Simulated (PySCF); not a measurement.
# What LC-ωPBE and PBE0 cost for C6H5O3

C6H5O3 (SMILES CC(=O)c1ccoc1[O-]) has 14 atoms, and is taken here with a charge of −1 and with spin multiplicity 1. An NMR calculation at the PBE0/pcSseg-1 level (178 basis functions) finished in 31 s in PySCF, on 1 thread of an Arm Neoverse V1. Every run below took under a minute.

Neighbour distances: C–O 1.23 to 1.39 Å, C–C 1.34 to 1.52 Å, C–H 1.07 to 1.09 Å. NMR calculations, run with PySCF 2.14.0 (with in-house routines). Settings: pcSseg-1 (178 functions); density fitting. Each run used 1 thread of an Arm Neoverse V1.

| Method | Mean C shielding (ppm) | Mean H shielding (ppm) | HOMO–LUMO gap (eV) | Wall time | Notes |
| --- | --- | --- | --- | --- | --- |
| LC-ωPBE | 64.0 | 28.02 | 9.70 | 43 s |  |
| PBE0 | 64.4 | 27.97 | 5.17 | 31 s | also field gradients and fields on a grid |

No cost ratio is given, since the runs differ in settings.

Times are wall-clock times, each measured once on a host shared with other jobs, which makes it rough. The results hold for the settings shown, and need not be converged.
